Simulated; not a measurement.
# C5H5BrCl2: results and run times by method

C5H5BrCl2 (SMILES ClC(Cl)C1=CCC1Br) has 13 atoms, and is taken here as neutral and with spin multiplicity 1. A run at the r²SCAN-D4/def2-SVP level (163 basis functions) finished in 2.8 s, on 4 threads of an Arm Neoverse V1.

Neighbour distances: C–Br 1.95 Å, C–Cl 1.79 Å, C–C 1.34 to 1.55 Å, C–H 1.07 to 1.09 Å. Single points, run with an electronic-structure code. Hardware for each run: 4 threads of an Arm Neoverse V1.

| Method | Basis | Energy (hartree) | Wall time | Notes |
| --- | --- | --- | --- | --- |
| r²SCAN-D4 | def2-SVP (163 functions) | −3687.11956 | 2.8 s | no search from other starts |
| HF | STO-3G (66 functions) | −3643.70487 | 0.34 s |  |

No ratio is drawn from the two times, since the runs differ in settings.

The r²SCAN-D4/def2-SVP run was launched with `dft run input.yaml --threads 4 --pin off --max-ram 7830MiB --events-out events.jsonl --progress --plain --runs-dir runs`.

Each time is the wall time of a single run on a host shared with other jobs, which makes it rough. The program was a development build of December 2026, and later builds may differ in speed. Unless noted, its times include a search for a lower state from other starts. Results belong to these settings; their convergence is not shown here.
